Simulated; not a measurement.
# Ga2GeH3: results and run times by method

Ga2GeH3 has 6 atoms, and is taken here with a charge of +1 and with spin multiplicity 1. A run at the r²SCAN-D4/def2-SVP level (111 basis functions) took 2.7 s, on 2 threads of an Arm Neoverse V2. Every run below took under ten seconds.

Neighbour distances: Ge–H 1.68 Å. No bond of normal length joins Ga, Ga, GeH2 and H, which come within 1.95 Å. Single points, run with an electronic-structure code. Hardware for each run: 2 threads of an Arm Neoverse V2.

| Method | Basis | Energy (hartree) | HOMO–LUMO gap (eV) | Wall time | Notes |
| --- | --- | --- | --- | --- | --- |
| r²SCAN-D4 | def2-SVP (111 functions) | −5927.44721 | 3.00 | 2.7 s | no search from other starts |
| HF | STO-3G (57 functions) | −5854.81388 | – | 5.4 s |  |

No cost ratio is given, since the runs differ in settings.

The r²SCAN-D4/def2-SVP run was launched with `dft run input.yaml --threads 2 --pin off --max-ram 4350MiB --events-out events.jsonl --progress --plain --runs-dir runs`.

Each time is the wall time of a single run on a host shared with other jobs, which makes it rough. The program was a development build of December 2026, and later builds may differ in speed. Unless noted, its times include a search for a lower state from other starts. Results belong to these settings; their convergence is not shown here.
